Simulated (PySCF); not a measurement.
# Timings for C8H9N: WP04, PBE0 and more

C8H9N (SMILES C=CC(=C)C(C)=CC#N) has 18 atoms, and is taken here as neutral and with spin multiplicity 1. An NMR calculation at the PBE0/pcSseg-1 level (198 basis functions) finished in 27 s in PySCF, on 1 thread of an AMD EPYC 7R13 (Zen 3). Every run below took under five minutes.

Neighbour distances: C–N 1.15 Å, C–C 1.33 to 1.49 Å, C–H 1.08 to 1.09 Å. NMR calculations, computed with PySCF 2.14.0 (with in-house routines). Settings: density fitting. Hardware for each run: 1 thread of an AMD EPYC 7R13 (Zen 3).
- PBE0 (pcSseg-1, 198 functions; also field gradients): 27 s; mean C shielding 64.6 ppm, mean H shielding 27.09 ppm, HOMO–LUMO gap 5.43 eV
- WP04 (def2-SVP, 171 functions; also field gradients): 23 s; mean C shielding 75.8 ppm, mean H shielding 27.83 ppm, HOMO–LUMO gap 4.49 eV
- ωB97X-D (ANO-RCC-VDZP, 171 functions): 70 s; mean C shielding 72.8 ppm, mean H shielding 27.23 ppm, HOMO–LUMO gap 8.94 eV

No ratio to PBE0/pcSseg-1 is drawn for WP04/def2-SVP or ωB97X-D/ANO-RCC-VDZP, since the runs differ in settings.

Times are wall-clock times, each measured once on a host shared with other jobs, which makes it rough. The results hold for the settings shown, and need not be converged.
